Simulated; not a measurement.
C3H7FO at 11 levels of theory: results, times and hardware

C3H7FO (SMILES CCC(O)F) has 12 atoms, and is taken here as neutral and with spin multiplicity 1. A run at the CCSD(T)/def2-TZVPP level (253 basis functions) finished in 39 s, on 4 threads of an Intel Xeon 6975P-C (Granite Rapids). Every run below took under a minute.

Neighbour distances include: C–F 1.39 Å, C–O 1.38 Å, C–C 1.50 to 1.52 Å, O–H 0.96 Å. Single points, run with an electronic-structure code. Each run used 4 threads of an Intel Xeon 6975P-C (Granite Rapids).

Method     Basis                       Energy (hartree)  Correlation energy (hartree)  HOMO–LUMO gap (eV)  Dipole (D)  Wall time  Notes
BLYP-D4    def2-TZVPP (253 functions)  −293.65655        –                             7.12                –           1.0 s
revPBE-D4  def2-TZVPP (253 functions)  −293.65767        –                             7.24                –           1.0 s
B97M-V     def2-TZVPP (253 functions)  −293.67328        –                             8.04                –           3.4 s
r²SCAN-D4  def2-TZVPP (253 functions)  −293.58060        –                             8.42                1.61        2.0 s      also forces
BHLYP-D4   def2-TZVPP (253 functions)  −293.58827        –                             12.05               –           1.4 s
HSE06-D4   def2-TZVPP (253 functions)  −293.40149        –                             9.04                –           1.6 s
PBE0-D4    def2-TZVPP (253 functions)  −293.41668        –                             9.81                –           1.3 s
PBE-QIDH   def2-TZVPP (253 functions)  −293.37417        –                             –                   –           2.7 s      5 frozen orbitals
MP2        def2-QZVPP (495 functions)  −293.21338        −1.08798                      –                   –           12 s       5 frozen orbitals
RPA@PBE    def2-TZVPP (253 functions)  −293.66753        −1.60995                      –                   –           2.7 s      5 frozen orbitals
CCSD(T)    def2-TZVPP (253 functions)  −293.19445        −1.08241                      –                   –           39 s       5 frozen orbitals

At the same numerical settings on the same kind of machine, PBE-QIDH/def2-TZVPP took about 2.7 times as long as BLYP-D4/def2-TZVPP, RPA@PBE/def2-TZVPP about 2.7 times and CCSD(T)/def2-TZVPP about 39 times. No ratio to BLYP-D4/def2-TZVPP is drawn for r²SCAN-D4/def2-TZVPP or MP2/def2-QZVPP, since the runs differ in settings.

The CCSD(T)/def2-TZVPP run was launched with:
    dft run in.yaml --threads 4 --pin off --events-out ev --progress --plain --max-ram 10444MiB

Each time is the wall time of a single run on a host shared with other jobs, which makes it rough. The program was a development build of December 2026, and later builds may differ in speed. Unless noted, its times include a search for a lower state from other starts. Results belong to these settings; their convergence is not shown here.
